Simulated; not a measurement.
# Timings for Be17Hf2: PBE and r²SCAN

The system is a crystal of composition Be17Hf2. A relaxation of cell and atoms at the r²SCAN level (19 atoms, 6×6×6 k mesh) needed 51 s, on 4 threads of an Arm Neoverse V2.

Starting cell: 19 atoms, space group R-3m, edges of 5.640 Å, angles of 83°, 9.25 Å³ per atom. Relaxations of cell and atoms, run with an electronic-structure code. Settings: a 6×6×6 k mesh; no spin polarisation.

| Method | Basis | Relaxed volume (Å³/atom) | Gap (eV) | Wall time | Hardware |
| --- | --- | --- | --- | --- | --- |
| PBE | PAW, 420 eV | 9.25 | none | 1.9 min | 1 thread, Arm Neoverse V2 |
| r²SCAN | PAW, 500 eV | 9.23 | none | 51 s | 4 threads, Arm Neoverse V2 |

No ratio is drawn from the two times, since the runs differ in hardware and settings.

The r²SCAN run was launched with `dft run input.yaml --threads 4 --pin off --max-ram 8192MiB --backend cpu --events-out ev --progress --plain --runs-dir out`.

Times are wall-clock times, each measured once on a shared host, where other jobs can slow it. The program was a development build of December 2026, and later builds may differ in speed. The results hold for the settings shown, and need not be converged.
